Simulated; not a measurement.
# BSi47C47 at 3 levels of theory: results, times and hardware

The system is a supercell of composition BSi47C47 with a charge of +1 per cell. A run at the HSE06 level (95 atoms, 1×1×1 shifted k mesh) took 3.4 min, on 8 threads of an Arm Neoverse V1, building on an earlier run.

Cell: 95 atoms, edges of 10.718, 10.718 and 10.129 Å, angles of 90°, 90° and 120°, 10.61 Å³ per atom. Single points with forces, run with an electronic-structure code. Settings: no spin polarisation. Each run used 8 threads of an Arm Neoverse V1.

| Method | Basis | k mesh | Gap (eV) | Largest force (eV/Å) | Wall time | Notes |
| --- | --- | --- | --- | --- | --- | --- |
| PBE | PAW (an earlier set), 420 eV | 2×2×2 shifted | 2.13 | 0.067 | 54 s | started from an earlier run; also populations and analysis of states |
| r²SCAN | PAW (an earlier set), 500 eV | 1×1×1 shifted | 2.55 | 0.177 | 19 s |  |
| HSE06 | PAW (an earlier set), 420 eV | 1×1×1 shifted | 3.17 | 0.213 | 3.4 min | started from an earlier run; also populations and analysis of states |

No ratio to PBE is drawn for r²SCAN or HSE06, since the runs differ in settings.

The HSE06 run was launched with `dft run input.yaml --threads 8 --pin off --max-ram 19783MiB --backend cpu --events-out ev --progress --plain --runs-dir out`.

Times are wall-clock times, each measured once on a shared host, where other jobs can slow it. The program was a development build of December 2026, and later builds may differ in speed. Gaps lie between the cell's highest filled and lowest empty level on the k mesh. Results belong to these settings; their convergence is not shown here.
